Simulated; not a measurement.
# What PBE and CCSD(T) cost for AlH2F

AlH2F has 4 atoms, and is taken here as neutral and with spin multiplicity 5, which need not be its ground state. A run at the CCSD(T)/def2-QZVPP level (187 basis functions) needed 24 s, on 4 threads of an Arm Neoverse N1.

Neighbour distances: Al–F 1.67 Å. No bond of normal length joins AlF, H and H, which come within 1.93 Å. Single points, run with an electronic-structure code.

| Method | Basis | Energy (hartree) | Correlation energy (hartree) | Dipole (D) | Wall time | Hardware | Notes |
| --- | --- | --- | --- | --- | --- | --- | --- |
| LDA | cc-pVDZ (42 functions) | −341.46408 | – | – | 0.42 s | 1 thread, Arm Neoverse V2 | unrestricted |
| PBE | cc-pVDZ (42 functions) | −342.95697 | – | – | 0.84 s | 1 thread, Arm Neoverse V2 | unrestricted |
| B97M-V | cc-pVDZ (42 functions) | −343.07767 | – | – | 5.5 s | 1 thread, Arm Neoverse V2 | unrestricted |
| r²SCAN | cc-pVDZ (42 functions) | −343.13100 | – | 0.90 | 2.5 s | 1 thread, Arm Neoverse V2 | unrestricted; also forces |
| HF | cc-pVDZ (42 functions) | −342.29491 | – | – | 0.27 s | 1 thread, Arm Neoverse V2 | unrestricted |
| B3LYP | cc-pVDZ (42 functions) | −343.20440 | – | – | 1.1 s | 1 thread, Arm Neoverse V2 | unrestricted |
| PBE0 | cc-pVDZ (42 functions) | −342.98121 | – | 1.09 | 1.2 s | 1 thread, Arm Neoverse V2 | unrestricted; also forces |
| ωB97M-V | cc-pVDZ (42 functions) | −343.11690 | – | 1.16 | 6.0 s | 1 thread, Arm Neoverse V2 | unrestricted; also forces |
| B2PLYP | cc-pVDZ (42 functions) | −342.98867 | – | – | 1.3 s | 1 thread, Arm Neoverse V2 | 6 frozen orbitals; unrestricted |
| RPA@PBE | cc-pVDZ (42 functions) | −342.64383 | −0.38251 | – | 1.0 s | 1 thread, Arm Neoverse V2 | 6 frozen orbitals; unrestricted |
| SC-NEVPT2(8,7) | cc-pVDZ (42 functions) | −342.50636 | – | – | 1.4 s | 1 thread, Arm Neoverse V2 | frozen core; restricted open-shell; also forces |
| CCSD(T) | cc-pVDZ (42 functions) | −342.52244 | −0.22753 | – | 2.5 s | 1 thread, Arm Neoverse V2 | 6 frozen orbitals; unrestricted; also forces |
| CCSD(T) | def2-TZVPP (101 functions) | −342.65823 | −0.30411 | – | 4.8 s | 1 × NVIDIA H100 + 2 threads, AMD EPYC 7R13 (Zen 3) | 6 frozen orbitals; unrestricted |
| CCSD(T) | def2-QZVPP (187 functions) | −342.70016 | −0.33237 | – | 24 s | 4 threads, Arm Neoverse N1 | 6 frozen orbitals; unrestricted |
| CCSDT(Q) | cc-pVDZ (42 functions) | −342.52352 | −0.22860 | – | 17 s | 1 thread, Arm Neoverse V2 | 6 frozen orbitals; unrestricted |

No ratio to PBE/cc-pVDZ is drawn for the higher levels, because of different hardware or settings or searches for a lower state. CCSDT(Q)/cc-pVDZ lies 1.08 millihartree below CCSD(T)/cc-pVDZ.

The CCSD(T)/def2-QZVPP run was launched with `dft run in.yaml --threads 4 --pin off --events-out ev --progress --plain --max-ram 9574MiB`.

Times are wall-clock times, each measured once on a host shared with other jobs, which makes it rough. Other jobs may have used the GPU too. The times of the program are those of a development build of December 2026. Unless noted, its times include a search for a lower state from other starts. The results hold for the settings shown, and need not be converged.
